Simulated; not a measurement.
# How long does r²SCAN take for SiH2ClF?

SiH2ClF has 5 atoms, and is taken here as neutral and with spin multiplicity 1. A geometry optimisation at the r²SCAN-D4/def2-SVP level (60 basis functions) finished in 30 s, on 1 thread of an Arm Neoverse V2.

Neighbour distances at the start: Si–F 1.64 Å, Cl–H 1.34 Å, Si–H 1.54 Å. No bond of normal length joins SiHF and HCl, which come within 2.66 Å. Geometry optimisation, computed with an electronic-structure code. Settings: def2-SVP (60 functions). r²SCAN-D4 took 30 s on 1 thread of an Arm Neoverse V2. Result: energy −850.31430 hartree, dipole 2.81 D.

Neighbour distances at the start: Si–F 1.65 Å, Cl–H 1.34 Å, Si–H 1.56 Å. No bond of normal length joins SiHF and HCl, which come within 2.66 Å. Geometry optimisation, computed with an electronic-structure code. Settings: def2-SVP (60 functions). BLYP-D4 took 17 s on 1 thread of an Arm Neoverse V2. Result: energy −850.40721 hartree, dipole 2.68 D.

The r²SCAN-D4 run was launched with `dft run input.yaml --threads 1 --pin off --max-ram 2048MiB --backend cpu --events-out ev --progress --plain --runs-dir out`.

Times are wall-clock times, each measured once on a host shared with other jobs, which makes it rough. The program was a development build of December 2026, and later builds may differ in speed. Unless noted, its times include a search for a lower state from other starts. Results belong to these settings; their convergence is not shown here.
